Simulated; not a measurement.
# BSnH5O at 6 levels of theory: results, times and hardware

BSnH5O (SMILES B[O][SnH3]) has 8 atoms, and is taken here as neutral and with spin multiplicity 1. A run at the CCSD(T)/def2-TZVPP level (182 basis functions) needed 78 s, on 2 threads of an Arm Neoverse V1. Every run below took under five minutes.

Neighbour distances: Sn–O 1.99 Å, B–O 1.34 Å, Sn–H 1.70 Å, B–H 1.20 to 1.21 Å. Single points, run with an electronic-structure code. Settings: def2-TZVPP (182 functions); core potential. Each run used 2 threads of an Arm Neoverse V1.

| Method | Energy (hartree) | Correlation energy (hartree) | HOMO–LUMO gap (eV) | Wall time | Notes |
| --- | --- | --- | --- | --- | --- |
| PBE-D4 | −317.30396 | – | – | 3.5 s |  |
| r²SCAN-D4 | −317.46351 | – | – | 6.0 s |  |
| B3LYP-D4 | −317.53499 | – | – | 4.2 s |  |
| PBE0-D4 | −317.32464 | – | 7.09 | 3.7 s |  |
| ωB97M-V | −317.34267 | – | – | 13 s |  |
| CCSD(T) | −316.60044 | −0.72128 | – | 78 s | 6 frozen orbitals |

On like hardware and at like settings, r²SCAN-D4 took about 1.7 times as long as PBE-D4, ωB97M-V about 3.7 times and CCSD(T) about 22 times.

The CCSD(T) run was launched with `dft run in.yaml --threads 2 --pin off --events-out ev --progress --plain --max-ram 4352MiB`.

Times are wall-clock times, each measured once on a shared host, where other jobs can slow it. The program was a development build of December 2026, and later builds may differ in speed. Unless noted, its times include a search for a lower state from other starts. The results hold for the settings shown, and need not be converged.
